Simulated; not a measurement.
# Timings for C12H10S2: PBE, PBE0 and more

C12H10S2 has 24 atoms, and is taken here with a charge of −1 and with spin multiplicity 2. A run at the PBE0-D4/def2-SVP level (254 basis functions) finished in 8.5 s, on 4 threads of an Intel Xeon 6975P-C (Granite Rapids). Every run below took under a minute.

Neighbour distances: C–S 1.72 to 1.75 Å, C–C 1.35 to 1.45 Å, C–H 1.09 to 1.10 Å. Single points, run with an electronic-structure code. Settings: def2-SVP (254 functions); unrestricted; no search from other starts. Each run used 4 threads of an Intel Xeon 6975P-C (Granite Rapids).

| Method | Energy (hartree) | Wall time | Notes |
| --- | --- | --- | --- |
| PBE-D4 | −1258.18211 | 3.8 s | started from an earlier run |
| PBE0-D4 | −1258.28047 | 8.5 s |  |
| r²SCAN0-D4 | −1258.70125 | 12 s | started from an earlier run |

No ratio to PBE-D4 is drawn for PBE0-D4 or r²SCAN0-D4, because of different settings or a start from an earlier run. The highest filled level lies above zero in at least one run, where the extra charge is then held only by the finite basis.

The starting geometry is the same as above. Geometry optimisation, run with an electronic-structure code. Settings: def2-SVP (254 functions); unrestricted; no search from other starts. r²SCAN-D4 took 24 s on 4 threads of an Intel Xeon 6975P-C (Granite Rapids). Result: energy −1258.77192 hartree.

The highest filled level lies above zero in at least one run, where the extra charge is then held only by the finite basis.

The PBE0-D4 run was launched with `dft run in.yaml --threads 4 --pin off --events-out ev --progress --plain --max-ram 6963MiB`.

Times are wall-clock times, each measured once on a host shared with other jobs, which makes it rough. The program was a development build of December 2026, and later builds may differ in speed. Results belong to these settings; their convergence is not shown here.
